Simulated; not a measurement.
# How long does CCSD(T) take for C5H9NOS?

C5H9NOS (SMILES CCC(O)=CC(N)=S) has 17 atoms, and is taken here as neutral and with spin multiplicity 1. A run at the CCSD(T)/def2-SVP level (161 basis functions) finished in 53 s, on 2 threads of an Intel Xeon Gold 6455B (Sapphire Rapids). Every run below took under a minute.

Neighbour distances include: C–S 1.70 Å, C–O 1.31 Å, C–N 1.35 Å, C–C 1.38 to 1.53 Å. Single points, run with an electronic-structure code. Each run used 2 threads of an Intel Xeon Gold 6455B (Sapphire Rapids).
- PBE0 (def2-SVPD, 242 functions; also forces): 9.3 s; energy −723.28808 hartree, HOMO–LUMO gap 5.06 eV, dipole 4.53 D
- MP2 (def2-TZVPP, 385 functions; 12 frozen orbitals): 14 s; energy −723.01192 hartree, correlation energy −1.44859 hartree
- CCSD(T) (def2-SVP, 161 functions; 12 frozen orbitals): 53 s; energy −722.33121 hartree, correlation energy −1.27349 hartree

No ratio to PBE0/def2-SVPD is drawn for MP2/def2-TZVPP or CCSD(T)/def2-SVP, since the runs differ in settings.

The CCSD(T)/def2-SVP run was launched with `dft run input.yaml --threads 2 --pin off --max-ram 5220MiB --events-out events.jsonl --progress --plain --runs-dir runs`.

Times are wall-clock times, each measured once on a shared host, where other jobs can slow it. The program was a development build of December 2026, and later builds may differ in speed. Unless noted, its times include a search for a lower state from other starts. The results hold for the settings shown, and need not be converged.
